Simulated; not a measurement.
Timings for ZrPH4OCl2F: PBE and B3LYP

ZrPH4OCl2F has 10 atoms, and is taken here as neutral and with spin multiplicity 1. A geometry optimisation at the B3LYP-D4/def2-SVP level (133 basis functions) finished in 37 s, on 4 threads of an Arm Neoverse V1. Every run below took under a minute.

Neighbour distances at the start include: Zr–Cl 2.36 Å, Zr–F 1.95 Å, Zr–O 1.89 Å, P–H 1.42 to 1.43 Å. No bond of normal length joins ZrHOCl2F and PH3, which come within 2.13 Å. Geometry optimisation, computed with an electronic-structure code. Settings: def2-SVP (133 functions); core potential. B3LYP-D4 took 37 s on 4 threads of an Arm Neoverse V1. Result: energy −1486.13176 hartree, dipole 3.21 D.

Neighbour distances at the start include: Zr–Cl 2.36 to 2.48 Å, Zr–F 1.90 Å, Zr–O 1.89 Å, P–H 1.43 to 1.44 Å. No bond of normal length joins ZrHOCl2F and PH3, which come within 2.58 Å. Geometry optimisation, run with an electronic-structure code. Settings: def2-SVP (133 functions); core potential. PBE-D4 took 20 s on 4 threads of an Intel Xeon 6975P-C (Granite Rapids). Result: energy −1485.35905 hartree, dipole 3.40 D.

The B3LYP-D4 run was launched with:
    dft run input.yaml --threads 4 --pin off --max-ram 5120MiB --backend cpu --events-out ev --progress --plain --runs-dir out

Each time is the wall time of a single run on a shared host, where other jobs can slow it. The times of the program are those of a development build of December 2026. Unless noted, its times include a search for a lower state from other starts. The results hold for the settings shown, and need not be converged.
